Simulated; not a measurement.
# C4H6FNSe at 3 levels of theory: results, times and hardware

C4H6FNSe (SMILES C[Se]C(F)CC#N) has 13 atoms, and is taken here as neutral and with spin multiplicity 1. A run at the CCSD(T)/def2-SVP level (146 basis functions) finished in 84 s, on 2 threads of an Intel Xeon at 2.7 GHz. Every run below took under five minutes.

Neighbour distances include: C–Se 1.96 to 1.97 Å, C–F 1.38 Å, C–N 1.16 Å, C–C 1.46 to 1.53 Å. Single points, computed with an electronic-structure code. Hardware for each run: 2 threads of an Intel Xeon at 2.7 GHz.

| Method | Basis | Energy (hartree) | Correlation energy (hartree) | Wall time | Notes |
| --- | --- | --- | --- | --- | --- |
| MP2 | def2-TZVPP (318 functions) | −2710.16974 | −1.37132 | 19 s | 15 frozen orbitals |
| CCSD(T) | def2-SVP (146 functions) | −2709.33214 | −1.19782 | 84 s | 15 frozen orbitals |

No cost ratio is given, since the runs differ in settings.

Another geometry was used too. Neighbour distances include: C–Se 1.95 to 1.99 Å, C–F 1.37 Å, C–N 1.14 Å, C–C 1.44 to 1.52 Å. Single point, computed with an electronic-structure code. Settings: def2-SVP (146 functions); no search from other starts. r²SCAN-D4 took 3.9 s on 2 threads of an Intel Xeon at 2.7 GHz. Result: energy −2711.45228 hartree.

The CCSD(T)/def2-SVP run was launched with `dft run input.yaml --threads 2 --pin off --max-ram 5220MiB --events-out events.jsonl --progress --plain --runs-dir runs`.

Each time is the wall time of a single run on a shared host, where other jobs can slow it. The times of the program are those of a development build of December 2026. Unless noted, its times include a search for a lower state from other starts. Results belong to these settings; their convergence is not shown here.
